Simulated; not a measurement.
# How long does HSE06 take for ZrTiO4?

The system is a crystal of composition ZrTiO4. A run at the HSE06 level (12 atoms, 4×4×4 k mesh) took 65 s, on one NVIDIA H100 GPU and 2 threads of an AMD EPYC 7R13 (Zen 3). Every run below took under five minutes.

Cell: 12 atoms, space group P2_12_12, edges of 4.738, 5.097 and 5.648 Å, angles of 90°, 11.37 Å³ per atom. Single points with forces, stress and bands on a path, run with an electronic-structure code. Settings: no spin polarisation. Hardware for each run: one NVIDIA H100 GPU and 2 threads of an AMD EPYC 7R13 (Zen 3).

| Method | Basis | k mesh | Gap (eV) | Pressure (GPa) | Largest force (eV/Å) | Wall time | Notes |
| --- | --- | --- | --- | --- | --- | --- | --- |
| PBE | PAW, 420 eV | 6×6×4 | 2.78 | 4.2 | 0.070 | 8.3 s |  |
| r²SCAN | PAW, 500 eV | 6×6×4 | 3.15 | 0.0 | 0.003 | 6.9 s |  |
| HSE06 | PAW, 420 eV | 4×4×4 | 4.35 | −2.5 | 0.081 | 65 s | also fields on a grid |
| PBE0 | PAW, 420 eV | 4×4×4 | 5.10 | −2.5 | 0.078 | 79 s |  |

No ratio to PBE is drawn for r²SCAN, HSE06 or PBE0, since the runs differ in settings.

Starting cell: 12 atoms, space group P2_12_12, edges of 4.743, 5.104 and 5.651 Å, angles of 90°, 11.40 Å³ per atom. Relaxations of cell and atoms, run with an electronic-structure code. Further output: fields on a grid. Settings: a 6×6×4 k mesh; no spin polarisation.

| Method | Basis | Relaxed volume (Å³/atom) | Gap (eV) | Wall time | Hardware |
| --- | --- | --- | --- | --- | --- |
| PBE | PAW (an earlier set), 420 eV | 11.60 | 2.70 | 71 s | 8 threads, Intel Xeon Platinum 8375C (Ice Lake) |
| r²SCAN | PAW (an earlier set), 500 eV | 11.37 | 3.16 | 68 s | 8 threads, Intel Xeon 6975P-C (Granite Rapids) |

No cost ratio is given, since the runs differ in hardware and settings.

The r²SCAN (relaxation) run was launched with `dft run input.yaml --threads 8 --pin off --max-ram 22528MiB --backend cpu --events-out ev --progress --plain --runs-dir out`.

Times are wall-clock times, each measured once on a host shared with other jobs, which makes it rough. Other jobs may have used the GPU too. The times of the program are those of a development build of December 2026. Gaps are read on the k mesh, which can miss the band edges. The results hold for the settings shown, and need not be converged.
